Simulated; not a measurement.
# C3H9NbO at 11 levels of theory: results, times and hardware

C3H9NbO (SMILES [CH3][Nb]([CH3])([CH3])=[O]) has 14 atoms, and is taken here as neutral and with spin multiplicity 1. A run at the CCSD(T)/def2-TZVPP level (306 basis functions) finished in 29 min, on 4 threads of an Arm Neoverse V1.

Neighbour distances: Nb–O 1.69 Å, Nb–C 2.15 Å, C–H 1.09 to 1.10 Å. Single points, computed with an electronic-structure code. Settings: core potential. Each run used 4 threads of an Arm Neoverse V1.

| Method | Basis | Energy (hartree) | Correlation energy (hartree) | HOMO–LUMO gap (eV) | Dipole (D) | Wall time | Notes |
| --- | --- | --- | --- | --- | --- | --- | --- |
| BLYP-D4 | def2-TZVPP (306 functions) | −252.00613 | – | 4.20 | – | 3.8 s |  |
| revPBE-D4 | def2-TZVPP (306 functions) | −252.11142 | – | 4.27 | – | 3.3 s |  |
| B97M-V | def2-TZVPP (306 functions) | −252.07582 | – | 4.79 | – | 14 s |  |
| r²SCAN-D4 | def2-TZVPP (306 functions) | −252.01070 | – | 4.70 | 2.75 | 7.5 s | also forces |
| BHLYP-D4 | def2-TZVPP (306 functions) | −251.85086 | – | 8.76 | – | 5.5 s |  |
| HSE06-D4 | def2-TZVPP (306 functions) | −251.82924 | – | 5.70 | – | 5.0 s |  |
| PBE0-D4 | def2-TZVPP (306 functions) | −251.84168 | – | 6.49 | – | 4.4 s |  |
| PBE-QIDH | def2-TZVPP (306 functions) | −251.74837 | – | – | – | 10 s | 4 frozen orbitals |
| MP2 | def2-QZVPP (579 functions) | −251.56219 | −1.36571 | – | – | 39 s | 4 frozen orbitals |
| RPA@PBE | def2-TZVPP (306 functions) | −252.08049 | −1.97269 | – | – | 11 s | 4 frozen orbitals |
| CCSD(T) | def2-TZVPP (306 functions) | −251.52295 | −1.34022 | – | – | 29 min | 4 frozen orbitals |

On like hardware and at like settings, PBE-QIDH/def2-TZVPP took about 2.6 times as long as BLYP-D4/def2-TZVPP, RPA@PBE/def2-TZVPP about 2.9 times and CCSD(T)/def2-TZVPP about 450 times. No ratio to BLYP-D4/def2-TZVPP is drawn for r²SCAN-D4/def2-TZVPP or MP2/def2-QZVPP, since the runs differ in settings.

The CCSD(T)/def2-TZVPP run was launched with `dft run in.yaml --threads 4 --pin off --events-out ev --progress --plain --max-ram 11315MiB`.

Times are wall-clock times, each measured once on a shared host, where other jobs can slow it. The program was a development build of December 2026, and later builds may differ in speed. Unless noted, its times include a search for a lower state from other starts. The results hold for the settings shown, and need not be converged.
